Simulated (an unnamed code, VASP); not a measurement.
# Timings for Li3Si: r²SCAN

The system is a crystal of composition Li3Si. A relaxation of cell and atoms at the r²SCAN level (4 atoms, 12×12×12 k mesh) needed 28 s in the unnamed code, on 1 thread of an Arm Neoverse V2.

Starting cell: 4 atoms, space group Fm-3m, edges of 4.504 Å, angles of 60°, 16.15 Å³ per atom. Relaxation of cell and atoms, computed with the unnamed code. Settings: plane waves to 500 eV with PAW; a 12×12×12 k mesh; no spin polarisation. r²SCAN took 28 s on 1 thread of an Arm Neoverse V2. Result: relaxed volume 14.58 Å³/atom, no gap.

Another cell: 4 atoms, space group Fm-3m, edges of 4.347 Å, angles of 60°, 14.52 Å³ per atom. Single point, run with VASP 6.6.1. Settings: plane waves to 520 eV with PAW (Li_sv, Si); a 12×12×12 k mesh; no spin polarisation; PBE. Result: no gap.

The r²SCAN run was launched with `dft run input.yaml --threads 1 --pin off --max-ram 2560MiB --backend cpu --events-out ev --progress --plain --runs-dir out`.

Times are wall-clock times, each measured once on a shared host, where other jobs can slow it. The unnamed code was a development build of December 2026, and later builds may differ in speed. Results belong to these settings; their convergence is not shown here.
